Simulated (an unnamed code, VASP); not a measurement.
# What HSE06 cost for Si18N23F

The system is a supercell of composition Si18N23F with a charge of +2 per cell. A run at the HSE06 level (42 atoms, 1×1×1 shifted k mesh) took 6.8 s in the unnamed code, on one NVIDIA H100 GPU and 4 threads of an AMD EPYC 7R13 (Zen 3).

Cell: 42 atoms, edges of 7.625, 7.625 and 8.731 Å, angles of 90°, 90° and 120°, 10.47 Å³ per atom. Single points with forces, populations and analysis of states, run with the unnamed code. Settings: a 1×1×1 shifted k mesh; no spin polarisation; symmetry off. Each one ran with one NVIDIA H100 GPU and 4 threads of an AMD EPYC 7R13 (Zen 3).
- r²SCAN (plane waves to 500 eV with PAW): 3.4 s; gap 4.95 eV, largest force 0.224 eV/Å
- HSE06 (plane waves to 420 eV with PAW): 6.8 s; gap 5.83 eV, largest force 0.300 eV/Å

No cost ratio is given, since the runs differ in settings.

Cell: 42 atoms, edges of 7.625, 7.625 and 8.731 Å, angles of 90°, 90° and 120°, 10.47 Å³ per atom. Its atoms' positions may differ from those above. Single point with forces, stress and fields on a grid, run with VASP 6.6.1. Settings: plane waves to 520 eV with PAW (F, N, Si); a 1×1×1 shifted k mesh; no spin polarisation; symmetry off. PBEsol result: largest force 0.167 eV/Å.

The HSE06 run was launched with `dft run in.yaml --threads 4 --pin off --max-ram 42750MiB --runs-dir r --events-out ev --progress --plain --backend cuda --devices 0, --max-vram 37GiB`.

Times are wall-clock times, each measured once on a shared host, where other jobs can slow it. Other jobs may have used the GPU too. The times of the unnamed code are those of a development build of December 2026. Gaps lie between the cell's highest filled and lowest empty level on the k mesh. The 1×1×1 mesh is coarse, and a denser one would cost more. Results belong to these settings; their convergence is not shown here.
